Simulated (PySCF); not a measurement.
Timings for UN2: revPBE, B3LYP and more

UN2 has 3 atoms, and is taken here as neutral and with spin multiplicity 1. A run at the B3LYP level (115 basis functions) finished in 8.7 s in PySCF, on 2 threads of an Arm Neoverse V1, building on an earlier run. Every run below took under a minute.

Neighbour distances: U–N 1.74 Å. Single points with forces, computed with PySCF 2.14.0. Settings: U Stuttgart RSC 1997 with ECP60, N def2-SVP (115 functions); density fitting; started from an earlier run. Hardware for each run: 2 threads of an Arm Neoverse V1.

Method  Energy (hartree)  HOMO–LUMO gap (eV)  Wall time
revPBE  −586.37593        1.12                9.8 s
HF      −583.96917        10.16               5.1 s
B3LYP   −586.37772        4.06                8.7 s
ωB97X   −586.23468        9.13                12 s

No ratio to revPBE is drawn for B3LYP or ωB97X, because of a start from an earlier run.

The B3LYP run was launched with:
    OMP_NUM_THREADS=2 python run.py

Each time is the wall time of a single run on a shared host, where other jobs can slow it. The results hold for the settings shown, and need not be converged.
